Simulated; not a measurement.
# Timings for VH2O4: PBE, CCSD(T) and more

VH2O4 has 7 atoms, and is taken here with a charge of −1 and with spin multiplicity 1. A run at the CCSD(T)/def2-SVPD level (142 basis functions) took 30 s, on 4 threads of an Arm Neoverse V1, building on an earlier run. Every run below took under a minute.

Neighbour distances: V–O 1.63 to 1.87 Å, O–H 0.97 Å. Single points, run with an electronic-structure code. Settings: no search from other starts. Each run used 4 threads of an Arm Neoverse V1.

| Method | Basis | Energy (hartree) | Correlation energy (hartree) | HOMO–LUMO gap (eV) | Wall time | Notes |
| --- | --- | --- | --- | --- | --- | --- |
| BLYP-D4 | def2-TZVPD (226 functions) | −1246.55308 | – | 3.74 | 2.7 s | started from an earlier run |
| PBE-D4 | def2-TZVPD (226 functions) | −1246.00876 | – | 3.78 | 2.2 s | started from an earlier run |
| B97M-V | def2-TZVPD (226 functions) | −1246.16978 | – | 4.19 | 9.5 s | started from an earlier run |
| r²SCAN-D4 | def2-TZVPD (226 functions) | −1246.34715 | – | 4.13 | 4.1 s | started from an earlier run |
| HF | STO-3G (40 functions) | −1229.74222 | – | 15.58 | 0.30 s |  |
| CAM-B3LYP-D4 | def2-TZVPD (226 functions) | −1246.42582 | – | 8.17 | 4.0 s | started from an earlier run |
| HSE06-D4 | def2-TZVPD (226 functions) | −1245.92570 | – | 5.46 | 3.4 s | started from an earlier run |
| r²SCANh-D4 | def2-TZVPD (226 functions) | −1246.28997 | – | 5.08 | 4.9 s | started from an earlier run |
| B2PLYP | def2-TZVPD (226 functions) | −1246.15379 | – | – | 6.0 s | 9 frozen orbitals; started from an earlier run |
| MP2 | def2-TZVPD (226 functions) | −1245.29451 | −1.60669 | – | 3.7 s | 9 frozen orbitals; started from an earlier run |
| RPA@PBE | def2-TZVPD (226 functions) | −1245.80626 | −2.24226 | – | 5.5 s | 9 frozen orbitals; started from an earlier run |
| CCSD(T) | def2-SVPD (142 functions) | −1244.54884 | −1.34510 | – | 30 s | 9 frozen orbitals; started from an earlier run |

No ratio to PBE-D4/def2-TZVPD is drawn for the higher levels, because of different settings or a start from an earlier run.

The CCSD(T)/def2-SVPD run was launched with `dft run in.yaml --threads 4 --pin off --events-out ev --progress --plain --max-ram 3916MiB`.

Times are wall-clock times, each measured once on a shared host, where other jobs can slow it. The times of the program are those of a development build of December 2026. Results belong to these settings; their convergence is not shown here.
